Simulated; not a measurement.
# Timings for SnGe7: PBE and r²SCAN

The system is a crystal of composition SnGe7. A run at the r²SCAN level (16 atoms, 6×6×6 k mesh) needed 3.2 min, on 1 thread of an Intel Xeon at 2.7 GHz.

Starting cell: 16 atoms, space group P6_3mc, edges of 8.300, 8.300 and 6.813 Å, angles of 90°, 90° and 120°, 25.40 Å³ per atom. Relaxation of cell and atoms, run with an electronic-structure code. Settings: plane waves to 420 eV with PAW; a 6×6×6 k mesh; no spin polarisation. PBE took 10 min on 1 thread of an Intel Xeon at 2.7 GHz. Result: relaxed volume 25.34 Å³/atom, no gap.

Another cell: 16 atoms, space group P6_3mc, edges of 8.283, 8.283 and 6.824 Å, angles of 90°, 90° and 120°, 25.34 Å³ per atom. Single point with forces and stress, run with an electronic-structure code. Settings: plane waves to 500 eV with PAW; a 6×6×6 k mesh; no spin polarisation. r²SCAN took 3.2 min on 1 thread of an Intel Xeon at 2.7 GHz. Result: no gap, pressure −2.6 GPa, largest force 0.031 eV/Å.

The r²SCAN run was launched with `dft run input.yaml --threads 1 --pin off --max-ram 2560MiB --backend cpu --events-out ev --progress --plain --runs-dir out`.

Each time is the wall time of a single run on a shared host, where other jobs can slow it. The program was a development build of December 2026, and later builds may differ in speed. The results hold for the settings shown, and need not be converged.
